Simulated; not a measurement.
# C2H3BN: results and run times by method

C2H3BN has 7 atoms, and is taken here as neutral and with spin multiplicity 2. A run at the CCSD(T)/def2-TZVPP level (166 basis functions) finished in 2.0 min, on 2 threads of an Arm Neoverse V1.

Neighbour distances include: C–N 1.33 to 1.36 Å, C–C 1.46 Å, B–C 1.50 Å, N–H 1.01 Å. Single points, run with an electronic-structure code. Settings: def2-TZVPP (166 functions); unrestricted. Each one ran with 2 threads of an Arm Neoverse V1.

| Method | Energy (hartree) | Correlation energy (hartree) | Wall time | Notes |
| --- | --- | --- | --- | --- |
| PBE-D4 | −157.27977 | – | 3.5 s |  |
| r²SCAN-D4 | −157.38936 | – | 9.0 s |  |
| B3LYP-D4 | −157.49815 | – | 4.0 s |  |
| PBE0-D4 | −157.29194 | – | 4.3 s |  |
| ωB97M-V | −157.42312 | – | 13 s |  |
| CCSD(T) | −157.12918 | −0.62554 | 2.0 min | 4 frozen orbitals |

No ratio to PBE-D4 is drawn for the higher levels, because of different settings or searches for a lower state.

The CCSD(T) run was launched with `dft run in.yaml --threads 2 --pin off --events-out ev --progress --plain --max-ram 4352MiB`.

Each time is the wall time of a single run on a shared host, where other jobs can slow it. The times of the program are those of a development build of December 2026. Unless noted, its times include a search for a lower state from other starts. Results belong to these settings; their convergence is not shown here.
